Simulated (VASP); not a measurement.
# How long does HSE06 take for Ba7VSn8O24?

The system is a supercell of composition Ba7VSn8O24. A run at the HSE06 level (40 atoms, 1×1×1 shifted k mesh) took 11 min in VASP, with 4 MPI ranks on an Intel Xeon Platinum 8559C (Emerald Rapids).

Starting cell: 40 atoms, edges of 8.244 Å, angles of 90°, 14.01 Å³ per atom. Relaxation of the atoms, run with VASP 6.6.1. Further output: populations. Settings: plane waves to 520 eV with PAW (Ba_sv, O, Sn_d, V_sv); a 1×1×1 shifted k mesh; spin-polarised; symmetry off. PBEsol took 1.8 h with 4 MPI ranks on an Intel Xeon Platinum 8559C (Emerald Rapids). Result: net moment 2.37 μB.

Cell: 40 atoms, edges of 8.244 Å, angles of 90°, 14.01 Å³ per atom. Its atoms' positions may differ from those above. Single point with forces, stress, populations and fields on a grid, run with VASP 6.6.1. Settings: plane waves to 520 eV with PAW (Ba_sv, O, Sn_d, V_sv); a 1×1×1 shifted k mesh; spin-polarised; symmetry off. HSE06 (PRECFOCK = Fast) took 11 min with 4 MPI ranks on an Intel Xeon Platinum 8559C (Emerald Rapids). Result: gap 0.77 eV, pressure 1.1 GPa, largest force 1.271 eV/Å, net moment 3.00 μB.

The forces show that the atoms are well away from equilibrium. The time of HSE06 includes a first step with PBE, which took 2.0 min.

Each step of the HSE06 run was launched with `mpirun -np 4 vasp_std > vasp.out`.

Times are wall-clock times, each measured once on a host shared with other jobs, which makes it rough. Gaps lie between the cell's highest filled and lowest empty level on the k mesh. The 1×1×1 mesh is coarse, and a denser one would cost more. The results hold for the settings shown, and need not be converged.
